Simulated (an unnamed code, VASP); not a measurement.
SrWO4 at 2 levels of theory: results, times and hardware

The system is a crystal of composition SrWO4. A relaxation of cell and atoms at the r²SCAN+rVV10 level (6 atoms, 4×4×8 k mesh) finished in 54 min in VASP, with 1 MPI rank on an AMD EPYC (Zen 5).

Starting cell: 6 atoms, space group Cmmm, edges of 5.263, 5.263 and 3.107 Å, angles of 90°, 90° and 91.4°, 14.34 Å³ per atom. Relaxation of cell and atoms, run with VASP 6.6.1. Settings: plane waves to 660 eV with PAW (O, Sr_sv, W_sv); a 4×4×8 k mesh; no spin polarisation. r²SCAN+rVV10 took 54 min with 1 MPI rank on an AMD EPYC (Zen 5). Result: relaxed volume 14.43 Å³/atom, gap 1.87 eV.

The time of r²SCAN+rVV10 includes a first relaxation with PBE, which took 10 min.

Starting cell: 6 atoms, space group P1, edges of 5.323, 5.275 and 3.123 Å, angles of 90.3°, 90.1° and 90.7°, 14.61 Å³ per atom. Relaxation of cell and atoms, computed with the unnamed code. Settings: plane waves to 420 eV with PAW; a 4×4×6 k mesh; no spin polarisation; PBEsol. Result: relaxed volume 16.69 Å³/atom, gap 4.43 eV.

Each step of the r²SCAN+rVV10 run was launched with:
    mpirun -np 1 vasp_std > vasp.out

Each time is the wall time of a single run on a host shared with other jobs, which makes it rough. The unnamed code was a development build of December 2026. Gaps are read on the k mesh, which can miss the band edges. The results hold for the settings shown, and need not be converged.
